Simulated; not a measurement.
# InGeOF3: results and run times by method

InGeOF3 has 6 atoms, and is taken here as neutral and with spin multiplicity 1. A run at the r²SCAN-D4/def2-SVP level (114 basis functions) took 1.9 s, on 2 threads of an Intel Xeon Platinum 8375C (Ice Lake). Every run below took under ten seconds.

Neighbour distances: Ge–F 1.83 Å, Ge–O 1.58 Å. No bond of normal length joins GeOF3 and In, which come within 2.66 Å. Single points, computed with an electronic-structure code. Hardware for each run: 2 threads of an Intel Xeon Platinum 8375C (Ice Lake).
- r²SCAN-D4 (def2-SVP, 114 functions; no search from other starts; core potential): 1.9 s; energy −2641.38893 hartree, HOMO–LUMO gap 3.98 eV
- HF (STO-3G, 65 functions): 0.93 s; energy −8102.53840 hartree

No ratio is drawn from the two times, since the runs differ in settings.

The r²SCAN-D4/def2-SVP run was launched with `dft run input.yaml --threads 2 --pin off --max-ram 4350MiB --events-out events.jsonl --progress --plain --runs-dir runs`.

Each time is the wall time of a single run on a shared host, where other jobs can slow it. The program was a development build of December 2026, and later builds may differ in speed. Unless noted, its times include a search for a lower state from other starts. The results hold for the settings shown, and need not be converged.
